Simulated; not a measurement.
What BLYP and PBE0 cost for SnH3O3F

SnH3O3F (SMILES [OH][Sn]([OH])([OH])[F]) has 8 atoms, and is taken here as neutral and with spin multiplicity 3, which need not be its ground state. A run at the PBE0/def2-TZVPD level (243 basis functions) needed 1.9 min, on 2 threads of an Intel Xeon Platinum 8259CL (Cascade Lake). Every run below took under five minutes.

Neighbour distances: Sn–F 1.93 Å, Sn–O 1.95 Å, O–H 0.97 Å. Single point, run with an electronic-structure code. Settings: def2-TZVPD (243 functions); unrestricted; core potential. PBE0 took 1.9 min on 2 threads of an Intel Xeon Platinum 8259CL (Cascade Lake). Result: energy −541.33791 hartree.

Another geometry was used too. Neighbour distances: Sn–F 1.91 Å, Sn–O 1.93 to 1.94 Å, O–H 0.96 Å. Single point with forces, computed with an electronic-structure code. Settings: def2-TZVPP (216 functions); unrestricted; core potential. BLYP-D3(BJ)-ATM took 30 s on 4 threads of an Arm Neoverse N1. Result: energy −541.61677 hartree, dipole 1.86 D.

The PBE0/def2-TZVPD run was launched with:
    dft run input.yaml --threads 2 --pin off --max-ram 5220MiB --events-out events.jsonl --progress --plain --runs-dir runs

Times are wall-clock times, each measured once on a shared host, where other jobs can slow it. The times of the program are those of a development build of December 2026. Unless noted, its times include a search for a lower state from other starts. Results belong to these settings; their convergence is not shown here.
